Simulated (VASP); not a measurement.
# ErCuTe2: results and run times by method

The system is a crystal of composition ErCuTe2. A run at the r²SCAN level (4 atoms, 5×5×3 k mesh) finished in 23 min in VASP, with 1 MPI rank on an AMD EPYC (Zen 5).

Cell: 4 atoms, space group P3m1, edges of 4.355, 4.355 and 6.860 Å, angles of 90°, 90° and 120°, 28.16 Å³ per atom. Single points with forces, stress and populations, computed with VASP 6.6.1. Settings: spin-polarised.
- PBE (plane waves to 520 eV with PAW (Cu, Er, Te); 7×7×4 mesh): 30 min with 1 MPI rank on an AMD EPYC 7R43 (Zen 3); no gap, pressure 0.8 GPa, largest force 0.260 eV/Å, net moment 2.71 μB
- r²SCAN (plane waves to 800 eV with PAW (Cu, Er, Te); 5×5×3 mesh): 23 min with 1 MPI rank on an AMD EPYC (Zen 5); no gap, pressure 0.0 GPa, largest force 0.248 eV/Å, net moment 2.78 μB

No ratio is drawn from the two times, since the runs differ in hardware and settings. The time of r²SCAN includes a first step with PBE, which took 12 min.

Each step of the r²SCAN run was launched with `mpirun -np 1 vasp_std > vasp.out`.

Each time is the wall time of a single run on a host shared with other jobs, which makes it rough. Some runs may not have reached the lowest state. Results belong to these settings; their convergence is not shown here.
